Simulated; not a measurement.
# Timings for AlBSiHO: HF and r²SCAN

AlBSiHO (SMILES [O][Al]1[BH][Si]1) has 5 atoms, and is taken here as neutral and with spin multiplicity 2. A run at the r²SCAN-D4/def2-SVP level (69 basis functions) finished in 3.9 s, on 1 thread of an Intel Xeon at 2.7 GHz. Every run below took under ten seconds.

Neighbour distances include: Al–Si 2.52 Å, Al–O 1.57 Å, B–Si 1.89 Å, Al–B 2.12 Å. Single points, run with an electronic-structure code. Settings: unrestricted. Each one ran with 1 thread of an Intel Xeon at 2.7 GHz.
- r²SCAN-D4 (def2-SVP, 69 functions; no search from other starts): 3.9 s; energy −632.13500 hartree
- HF (STO-3G, 29 functions): 3.6 s; energy −623.22962 hartree

No ratio is drawn from the two times, since the runs differ in settings. ⟨S²⟩ of the unrestricted determinant reaches 1.58, against 0.75 for a pure spin state.

The r²SCAN-D4/def2-SVP run was launched with `dft run input.yaml --threads 1 --pin off --max-ram 2610MiB --events-out events.jsonl --progress --plain --runs-dir runs`.

Each time is the wall time of a single run on a host shared with other jobs, which makes it rough. The program was a development build of December 2026, and later builds may differ in speed. Unless noted, its times include a search for a lower state from other starts. The results hold for the settings shown, and need not be converged.
